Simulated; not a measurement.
# C4H2Mg at 3 levels of theory: results, times and hardware

C4H2Mg has 7 atoms, and is taken here with a charge of −1 and with spin multiplicity 2. A run at the PBE0-D4/def2-TZVPD level (201 basis functions) finished in 14 s, on 4 threads of an AMD EPYC 7R43 (Zen 3), building on an earlier run.

Neighbour distances: Mg–C 2.03 Å, C–C 1.24 Å, C–H 1.08 Å. Single points, run with an electronic-structure code. Settings: def2-TZVPD (201 functions); unrestricted; no search from other starts; started from an earlier run. Each one ran with 4 threads of an AMD EPYC 7R43 (Zen 3).

| Method | Energy (hartree) | Wall time |
| --- | --- | --- |
| PBE-D4 | −353.30741 | 5.5 s |
| r²SCAN-D4 | −353.50888 | 17 s |
| PBE0-D4 | −353.32648 | 14 s |

No ratio to PBE-D4 is drawn for r²SCAN-D4 or PBE0-D4, because of a start from an earlier run. The highest filled level lies above zero in at least one run, where the extra charge is then held only by the finite basis.

The PBE0-D4 run was launched with `dft run in.yaml --threads 4 --pin off --events-out ev --progress --plain --max-ram 3916MiB`.

Times are wall-clock times, each measured once on a host shared with other jobs, which makes it rough. The times of the program are those of a development build of December 2026. Results belong to these settings; their convergence is not shown here.
